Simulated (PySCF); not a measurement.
# C7H14F2: results and run times by method

C7H14F2 (SMILES CCC(F)CC(F)CC) has 23 atoms, and is taken here as neutral and with spin multiplicity 1. An NMR calculation at the PBE0/pcSseg-1 level (223 basis functions) took 58 s in PySCF, on 1 thread of an Arm Neoverse N1. Every run below took under a minute.

Neighbour distances: C–F 1.39 Å, C–C 1.52 to 1.53 Å, C–H 1.09 to 1.10 Å. NMR calculation, run with PySCF 2.14.0 (with in-house routines). Settings: pcSseg-1 (223 functions); density fitting. PBE0 took 58 s on 1 thread of an Arm Neoverse N1. Result: mean C shielding 138.9 ppm, mean H shielding 29.84 ppm, HOMO–LUMO gap 10.23 eV.

Neighbour distances: C–F 1.39 Å, C–C 1.52 to 1.53 Å, C–H 1.09 to 1.10 Å. Single point, run with PySCF 2.14.0 (with in-house routines). Settings: 6-31+G* (190 functions); density fitting; continuum solvent, cyclohexane. HSE06 took 32 s on 1 thread of an Arm Neoverse N1. Result: energy −474.39855 hartree, HOMO–LUMO gap 8.42 eV, dipole 1.65 D.

Times are wall-clock times, each measured once on a shared host, where other jobs can slow it. The results hold for the settings shown, and need not be converged.
